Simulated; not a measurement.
# Timings for PtSi3: PBE, CCSD(T) and more

PtSi3 has 4 atoms, and is taken here with a charge of +1 and with spin multiplicity 2. A run at the CCSD(T)/def2-TZVP level (151 basis functions) finished in 2.9 min, on 4 threads of an Arm Neoverse N1, building on an earlier run. Every run below took under five minutes.

Neighbour distances: Pt–Si 2.24 to 2.38 Å, Si–Si 2.33 Å. Single points, run with an electronic-structure code. Settings: def2-TZVP (151 functions); unrestricted; no search from other starts; core potential; started from an earlier run. Each one ran with 4 threads of an Arm Neoverse N1.
- PBE-D4 (also forces): 6.0 s; energy −987.17331 hartree
- r²SCAN-D4: 14 s; energy −987.51427 hartree
- BHLYP-D4: 17 s; energy −987.37600 hartree
- LC-ωPBE: 16 s; energy −987.19813 hartree
- PBE0-D4: 11 s; energy −987.16652 hartree
- CCSD(T) (15 frozen orbitals): 2.9 min; energy −985.68227 hartree, correlation energy −0.76901 hartree

No ratio to PBE-D4 is drawn for the higher levels, since the runs differ in settings. ⟨S²⟩ of the unrestricted determinant reaches 1.85, against 0.75 for a pure spin state. The T1 diagnostic reaches 0.063, so coupled cluster is less dependable here than usual.

The CCSD(T) run was launched with `dft run in.yaml --threads 4 --pin off --events-out ev --progress --plain --max-ram 3916MiB`.

Each time is the wall time of a single run on a host shared with other jobs, which makes it rough. The times of the program are those of a development build of December 2026. Results belong to these settings; their convergence is not shown here.
